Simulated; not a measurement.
Timings for C6H2Cl2O2: r²SCAN, CCSD(T) and more

C6H2Cl2O2 (SMILES O=C1C=CC(=O)C(Cl)=C1Cl) has 12 atoms, and is taken here as neutral and with spin multiplicity 1. A run at the CCSD(T)/def2-SVP level (158 basis functions) took 2.1 min, on 2 threads of an Arm Neoverse V1.

Neighbour distances: C–Cl 1.71 Å, C–O 1.22 Å, C–C 1.35 to 1.50 Å, C–H 1.09 Å. Single points, computed with an electronic-structure code. Each run used 2 threads of an Arm Neoverse V1.

Method   Basis                       Energy (hartree)  Correlation energy (hartree)  Wall time  Notes
MP2      def2-TZVPP (360 functions)  −1298.96345       −1.74716                      34 s       18 frozen orbitals
CCSD(T)  def2-SVP (158 functions)    −1297.94800       −1.48842                      2.1 min    18 frozen orbitals

No cost ratio is given, since the runs differ in settings.

Another geometry was used too. Neighbour distances: C–Cl 1.71 Å, C–O 1.21 Å, C–C 1.33 to 1.48 Å, C–H 1.08 Å. Single point, run with an electronic-structure code. Settings: def2-SVP (158 functions); no search from other starts. r²SCAN-D4 took 4.8 s on 2 threads of an Arm Neoverse V1. Result: energy −1299.82158 hartree, HOMO–LUMO gap 2.28 eV.

The CCSD(T)/def2-SVP run was launched with:
    dft run input.yaml --threads 2 --pin off --max-ram 5220MiB --events-out events.jsonl --progress --plain --runs-dir runs

Each time is the wall time of a single run on a host shared with other jobs, which makes it rough. The times of the program are those of a development build of December 2026. Unless noted, its times include a search for a lower state from other starts. Results belong to these settings; their convergence is not shown here.
